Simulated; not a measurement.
How long does ωB97X take for C2H7BSi?

C2H7BSi (SMILES BC=C[SiH3]) has 11 atoms, and is taken here as neutral and with spin multiplicity 3, which need not be its ground state. A run at the ωB97X/aug-cc-pVDZ level (159 basis functions) needed 26 s, on 2 threads of an Arm Neoverse V1. Every run below took under a minute.

Neighbour distances include: Si–C 1.87 Å, C–C 1.35 Å, B–C 1.54 Å, Si–H 1.49 Å. Single point with forces, run with an electronic-structure code. Settings: aug-cc-pVDZ (159 functions); unrestricted; scalar-relativistic. ωB97X took 26 s on 2 threads of an Arm Neoverse V1. Result: energy −395.12602 hartree, dipole 1.88 D.

Another geometry was used too. Neighbour distances include: Si–C 1.89 Å, C–C 1.34 Å, B–C 1.54 Å, Si–H 1.46 to 1.47 Å. Single point, computed with an electronic-structure code. Settings: def2-SVP (95 functions); unrestricted; no search from other starts. r²SCAN-D4 took 4.8 s on 2 threads of an Intel Xeon at 2.5 GHz (Skylake/Cascade Lake). Result: energy −394.31885 hartree.

The ωB97X/aug-cc-pVDZ run was launched with:
    dft run in.yaml --threads 2 --pin off --events-out ev --progress --plain --max-ram 4352MiB

Times are wall-clock times, each measured once on a host shared with other jobs, which makes it rough. The times of the program are those of a development build of December 2026. Unless noted, its times include a search for a lower state from other starts. Results belong to these settings; their convergence is not shown here.
